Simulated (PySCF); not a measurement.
# How long does PBE0 take for CH8Ge3O2?

CH8Ge3O2 (SMILES O=[C](O)[GeH]([GeH3])[GeH3]) has 14 atoms, and is taken here as neutral and with spin multiplicity 1. An NMR calculation at the PBE0/pcSseg-1 level (214 basis functions) finished in 21 s in PySCF, on 1 thread of an AMD EPYC 9R45 (Zen 5).

Neighbour distances include: Ge–Ge 2.42 Å, Ge–C 2.00 Å, C–O 1.20 to 1.34 Å, Ge–H 1.54 Å. NMR calculations, computed with PySCF 2.14.0 (with in-house routines). Settings: pcSseg-1 (214 functions); density fitting. Hardware for each run: 1 thread of an AMD EPYC 9R45 (Zen 5).
- KT3: 30 s; mean C shielding 14.5 ppm, mean H shielding 27.34 ppm, HOMO–LUMO gap 4.74 eV
- PBE0 (continuum solvent, dichloromethane): 21 s; mean C shielding −3.4 ppm, mean H shielding 26.99 ppm, HOMO–LUMO gap 6.99 eV

No cost ratio is given, since the runs differ in settings.

Times are wall-clock times, each measured once on a host shared with other jobs, which makes it rough. Results belong to these settings; their convergence is not shown here.
